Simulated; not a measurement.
GeSiH3TeF at 2 levels of theory: results, times and hardware

GeSiH3TeF (SMILES F[SiH]1[GeH]=[TeH]1) has 7 atoms, and is taken here as neutral and with spin multiplicity 1. A run at the r²SCAN-D4/def2-SVP level (105 basis functions) finished in 2.3 s, on 2 threads of an Arm Neoverse V1.

Neighbour distances include: Ge–Te 2.75 Å, Si–Te 2.62 Å, Ge–Si 2.36 Å, Si–F 1.64 Å. Single points, run with an electronic-structure code. Each one ran with 2 threads of an Arm Neoverse V1.

Method     Basis                     Energy (hartree)  Wall time  Notes
r²SCAN-D4  def2-SVP (105 functions)  −2735.80640       2.3 s      no search from other starts; core potential
HF         STO-3G (62 functions)     −8984.26294       0.64 s

No cost ratio is given, since the runs differ in settings.

The r²SCAN-D4/def2-SVP run was launched with:
    dft run input.yaml --threads 2 --pin off --max-ram 4350MiB --events-out events.jsonl --progress --plain --runs-dir runs

Times are wall-clock times, each measured once on a shared host, where other jobs can slow it. The program was a development build of December 2026, and later builds may differ in speed. Unless noted, its times include a search for a lower state from other starts. The results hold for the settings shown, and need not be converged.
